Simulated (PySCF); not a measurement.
# How long does PBE0 take for C8H8SSi?

C8H8SSi (SMILES Sc1cccc2c1C=C[SiH2]2) has 18 atoms, and is taken here as neutral and with spin multiplicity 1. An NMR calculation at the PBE0/pcSseg-1 level (224 basis functions) took 2.2 min in PySCF, on 1 thread of an Intel Xeon at 2.5 GHz. Every run below took under five minutes.

Neighbour distances include: C–S 1.77 Å, Si–C 1.87 to 1.88 Å, C–C 1.35 to 1.47 Å, S–H 1.35 Å. NMR calculations, computed with PySCF 2.14.0 (with in-house routines). Settings: pcSseg-1 (224 functions); density fitting. Hardware for each run: 1 thread of an Intel Xeon at 2.5 GHz.
- PBE: 3.5 min; mean C shielding 42.3 ppm, mean H shielding 25.18 ppm, HOMO–LUMO gap 2.96 eV
- PBE0 (continuum solvent, dimethylsulfoxide): 2.2 min; mean C shielding 43.9 ppm, mean H shielding 24.85 ppm, HOMO–LUMO gap 4.75 eV

No cost ratio is given, since the runs differ in settings.

Times are wall-clock times, each measured once on a shared host, where other jobs can slow it. Results belong to these settings; their convergence is not shown here.
